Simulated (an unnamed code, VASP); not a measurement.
# CaCuIn2 at 2 levels of theory: results, times and hardware

The system is a crystal of composition CaCuIn2. A relaxation of cell and atoms at the r²SCAN level (8 atoms, 7×7×4 k mesh) needed 75 s in the unnamed code, on 2 threads of an AMD EPYC 9R45 (Zen 5).

Starting cell: 8 atoms, space group Cmcm, edges of 5.783, 5.783 and 7.449 Å, angles of 90°, 90° and 134.8°, 22.09 Å³ per atom. Relaxation of cell and atoms, computed with the unnamed code. Settings: plane waves to 500 eV with PAW (an earlier set); a 7×7×4 k mesh; no spin polarisation. r²SCAN took 75 s on 2 threads of an AMD EPYC 9R45 (Zen 5). Result: relaxed volume 22.14 Å³/atom, no gap.

Another cell: 8 atoms, space group Cmcm, edges of 4.442, 5.783 and 7.449 Å, angles of 90°, 90° and 112.6°, 22.09 Å³ per atom. Single point with forces and stress, run with VASP 6.6.1. Settings: plane waves to 520 eV with PAW (Ca_sv, Cu, In_d); an 8×8×6 k mesh; no spin polarisation; LDA, with 1 MPI rank on an Intel Xeon (Emerald Rapids). Result: no gap, pressure −4.1 GPa, largest force 0.221 eV/Å.

The r²SCAN run was launched with `dft run input.yaml --threads 2 --pin off --max-ram 5632MiB --backend cpu --events-out ev --progress --plain --runs-dir out`.

Times are wall-clock times, each measured once on a host shared with other jobs, which makes it rough. The times of the unnamed code are those of a development build of December 2026. The results hold for the settings shown, and need not be converged.
